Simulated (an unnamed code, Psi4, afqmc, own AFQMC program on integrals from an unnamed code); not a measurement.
# The cost of calculations on NH3

NH3 has 4 atoms, and is taken here as neutral and with spin multiplicity 3, which need not be its ground state. A run at the CCSD(T)/def2-QZVPP level (147 basis functions) needed 5.5 s in the unnamed code, on 4 threads of an Arm Neoverse V1.

Neighbour distances: N–H 1.01 Å. Single points, run with the unnamed code.

| Method | Basis | Energy (hartree) | Correlation energy (hartree) | Wall time | Hardware | Notes |
| --- | --- | --- | --- | --- | --- | --- |
| PBE | cc-pVDZ (29 functions) | −56.22630 | – | 0.69 s | 1 thread, Arm Neoverse N1 | unrestricted |
| r²SCAN | cc-pVDZ (29 functions) | −56.26846 | – | 1.5 s | 1 thread, Arm Neoverse N1 | unrestricted |
| HF | cc-pVDZ (29 functions) | −55.96166 | – | 0.18 s | 1 thread, Arm Neoverse N1 | unrestricted |
| B3LYP | cc-pVDZ (29 functions) | −56.30240 | – | 0.66 s | 1 thread, Arm Neoverse N1 | unrestricted |
| HSE06 | cc-pVDZ (29 functions) | −56.22978 | – | 0.84 s | 1 thread, Arm Neoverse N1 | unrestricted |
| PBE0 | cc-pVDZ (29 functions) | −56.23281 | – | 0.63 s | 1 thread, Arm Neoverse N1 | unrestricted |
| B2PLYP | cc-pVDZ (29 functions) | −56.23557 | – | 0.75 s | 1 thread, Arm Neoverse N1 | 1 frozen orbital; unrestricted |
| MP2 | 6-31++G** (37 functions) | −56.16600 | −0.15568 | 0.21 s | 1 thread, Arm Neoverse N1 | 1 frozen orbital; unrestricted |
| RPA@PBE | cc-pVDZ (29 functions) | −56.24039 | −0.28479 | 0.75 s | 1 thread, Arm Neoverse N1 | 1 frozen orbital; unrestricted |
| SC-NEVPT2(2,4) | cc-pVDZ (29 functions) | −56.14989 | – | 0.39 s | 1 thread, Arm Neoverse N1 | frozen core; restricted open-shell; scalar-relativistic |
| CCSD(T) | cc-pVDZ (29 functions) | −56.14441 | −0.18275 | 1.0 s | 1 thread, Arm Neoverse N1 | 1 frozen orbital; unrestricted |
| CCSD(T) | def2-QZVPP (147 functions) | −56.25060 | −0.23282 | 5.5 s | 4 threads, Arm Neoverse V1 | 1 frozen orbital; unrestricted |
| CCSDT | 6-31++G** (37 functions) | −56.18975 | −0.17944 | 8.0 s | 1 thread, Arm Neoverse N1 | 1 frozen orbital; unrestricted |
| CCSDT(Q) | cc-pVDZ (29 functions) | −56.14514 | −0.18348 | 7.0 s | 1 thread, Arm Neoverse N1 | 1 frozen orbital; unrestricted |
| CCSDTQ | 6-31G (15 functions) | −56.02617 | −0.11534 | 13 s | 1 thread, Intel Xeon at 2.6 GHz | 1 frozen orbital; unrestricted |
| full CI | 6-31G (15 functions) | −56.02618 | – | 1.7 s | 1 thread, Intel Xeon at 2.6 GHz | 1 frozen orbital; restricted open-shell |

No ratio to PBE/cc-pVDZ is drawn for the higher levels, because of different hardware or settings or searches for a lower state. CCSDT(Q)/cc-pVDZ lies 0.73 millihartree below CCSD(T)/cc-pVDZ.

Another geometry was used too. Neighbour distances: N–H 1.02 Å. Single point, run with afqmc (an in-house AFQMC program). Settings: aug-cc-pVDZ (50 functions); unrestricted; 8 correlated electrons; integrals made beforehand. AFQMC/HF (phaseless, with the HF trial state; statistical error 0.81 millihartree) result: energy −56.19815 hartree.

Neighbour distances: N–H 1.01 Å. Single points, run with Psi4 1.11. Settings: def2-TZVPPD (88 functions); unrestricted. Hardware for each run: 1 thread of an Intel Xeon at 2.5 GHz (Skylake/Cascade Lake).

| Method | Energy (hartree) | Correlation energy (hartree) | Dipole (D) | Notes |
| --- | --- | --- | --- | --- |
| PBE | −56.28228 | – | 0.67 | also forces |
| r²SCAN | −56.32210 | – | 0.71 | also forces |
| HF | −56.02221 | – | 0.72 |  |
| ωB97M-V | −56.31270 | – | 0.78 |  |
| B2PLYP | −56.30386 | – | – | 1 frozen orbital; density fitting for correlation |
| MP2 | −56.21665 | −0.19445 | – | 1 frozen orbital |
| MP3 | −56.23336 | −0.21115 | – | 1 frozen orbital |
| CCSD(T) | −56.24192 | −0.21971 | – | 1 frozen orbital |

MP2 gives 89 % of the correlation energy of CCSD(T).

Neighbour distances: N–H 1.02 Å. Single points, computed with the unnamed code. Settings: unrestricted.

| Method | Basis | Energy (hartree) | Correlation energy (hartree) | Wall time | Hardware | Notes |
| --- | --- | --- | --- | --- | --- | --- |
| PBE | aug-cc-pVDZ (50 functions) | −56.26800 | – | 0.78 s | 1 thread, Intel Xeon at 2.8 GHz |  |
| CCSD(T) | def2-TZVPPD (88 functions) | −56.23962 | −0.22108 | 4.6 s | 1 × NVIDIA H100 + 1 thread, AMD EPYC 7R13 (Zen 3) | 1 frozen orbital |
| CCSDT(Q) | aug-cc-pVDZ (50 functions) | −56.19755 | −0.18699 | 6.0 s | 1 × NVIDIA H100 + 1 thread, AMD EPYC 7R13 (Zen 3) | 1 frozen orbital |

No ratio to PBE/aug-cc-pVDZ is drawn for CCSD(T)/def2-TZVPPD or CCSDT(Q)/aug-cc-pVDZ, since the runs differ in hardware or settings.

The CCSD(T)/def2-QZVPP run was launched with `dft run in.yaml --threads 4 --pin off --events-out ev --progress --plain --max-ram 9574MiB`.

Each time is the wall time of a single run on a shared host, where other jobs can slow it. Other jobs may have used the GPU too. The times of the unnamed code are those of a development build of December 2026. Unless noted, its times include a search for a lower state from other starts. The results hold for the settings shown, and need not be converged.
